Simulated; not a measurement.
# The cost of calculations on AcSi

The system is a crystal of composition AcSi. A run at the r²SCAN level (2 atoms, 10×10×10 k mesh) finished in 8.0 s, on 2 threads of an Arm Neoverse V1. Every run below took under ten seconds.

Cell: 2 atoms, space group Pm-3m, edges of 3.858 Å, angles of 90°, 28.72 Å³ per atom. Single points with forces, stress and populations, run with an electronic-structure code. Settings: plane waves to 600 eV with PAW; a 10×10×10 k mesh; no spin polarisation. Each run used 2 threads of an Arm Neoverse V1.

| Method | Gap (eV) | Pressure (GPa) | Wall time | Notes |
| --- | --- | --- | --- | --- |
| LDA | none | −3.6 | 3.5 s |  |
| PBEsol | none | −2.4 | 3.6 s |  |
| r²SCAN | none | 0.7 | 8.0 s | also fields on a grid |

No ratio to LDA is drawn for r²SCAN, since the runs differ in settings.

The r²SCAN run was launched with `dft run input.yaml --threads 2 --pin off --max-ram 3072MiB --backend cpu --events-out ev --progress --plain --runs-dir out`.

Times are wall-clock times, each measured once on a shared host, where other jobs can slow it. The program was a development build of December 2026, and later builds may differ in speed. Results belong to these settings; their convergence is not shown here.
